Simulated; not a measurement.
# The cost of calculations on NbCoO4

The system is a crystal of composition NbCoO4. A run at the r²SCAN+U level (12 atoms, 6×6×4 k mesh) took 32 s, on 4 threads of an Intel Xeon Platinum 8488C (Sapphire Rapids).

Cell: 12 atoms, space group C2/m, edges of 6.348, 6.348 and 6.512 Å, angles of 106.8°, 106.8° and 34.4°, 11.76 Å³ per atom. Single points with forces and stress, run with an electronic-structure code. Settings: a 6×6×4 k mesh.
- PBE (plane waves to 420 eV with PAW; spin-polarised; also populations): 65 s on 4 threads of an AMD EPYC 9R45 (Zen 5); gap 0.25 eV, pressure 7.8 GPa, largest force 3.480 eV/Å
- r²SCAN+U (plane waves to 500 eV with PAW (an earlier set); U = 3 eV on Co; no spin polarisation): 32 s on 4 threads of an Intel Xeon Platinum 8488C (Sapphire Rapids); gap 2.03 eV, pressure 3.6 GPa, largest force 4.262 eV/Å

No ratio is drawn from the two times, since the runs differ in hardware and settings. The forces show that the atoms are well away from equilibrium.

The r²SCAN+U run was launched with `dft run input.yaml --threads 4 --pin off --max-ram 10240MiB --backend cpu --events-out ev --progress --plain --runs-dir out`.

Times are wall-clock times, each measured once on a host shared with other jobs, which makes it rough. The times of the program are those of a development build of December 2026. With spin, its times can include a search for a lower state. Gaps are read on the k mesh, which can miss the band edges. Some runs may not have reached the lowest state. The results hold for the settings shown, and need not be converged.
